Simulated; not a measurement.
# What PBE and MP2 cost for C12H12CrO3

C12H12CrO3 has 28 atoms, and is taken here as neutral and with spin multiplicity 1. A run at the MP2/def2-TZVP level (582 basis functions) took 9.5 s, on one NVIDIA H100 GPU and 2 threads of an AMD EPYC 7R13 (Zen 3), building on an earlier run. Every run below took under a minute.

Neighbour distances: Cr–C 1.83 to 2.21 Å, C–O 1.16 Å, C–C 1.42 to 1.50 Å, C–H 1.09 to 1.10 Å. Single points, run with an electronic-structure code. Settings: def2-TZVP (582 functions); no search from other starts; started from an earlier run. Each run used one NVIDIA H100 GPU and 2 threads of an AMD EPYC 7R13 (Zen 3).

| Method | Energy (hartree) | Correlation energy (hartree) | HOMO–LUMO gap (eV) | Dipole (D) | Wall time | Notes |
| --- | --- | --- | --- | --- | --- | --- |
| PBE-D4 | −1734.04349 | – | 3.25 | 5.84 | 6.0 s | density fitting; also forces |
| B97M-V | −1734.74345 | – | 3.52 | – | 11 s | density fitting |
| r²SCAN-D4 | −1734.66105 | – | 3.56 | – | 6.0 s | density fitting |
| PBE0-D4 | −1734.02525 | – | 5.13 | – | 7.0 s | density fitting |
| MP2 | −1732.79586 | −3.35898 | – | – | 9.5 s | 20 frozen orbitals |

No ratio to PBE-D4 is drawn for the higher levels, since the runs differ in settings.

The MP2 run was launched with `dft run in.yaml --threads 2 --pin off --events-out ev --progress --plain --max-ram 22528MiB --backend cuda --devices 0, --max-vram 18GiB`.

Times are wall-clock times, each measured once on a shared host, where other jobs can slow it. Other jobs may have used the GPU too. The program was a development build of December 2026, and later builds may differ in speed. The results hold for the settings shown, and need not be converged.
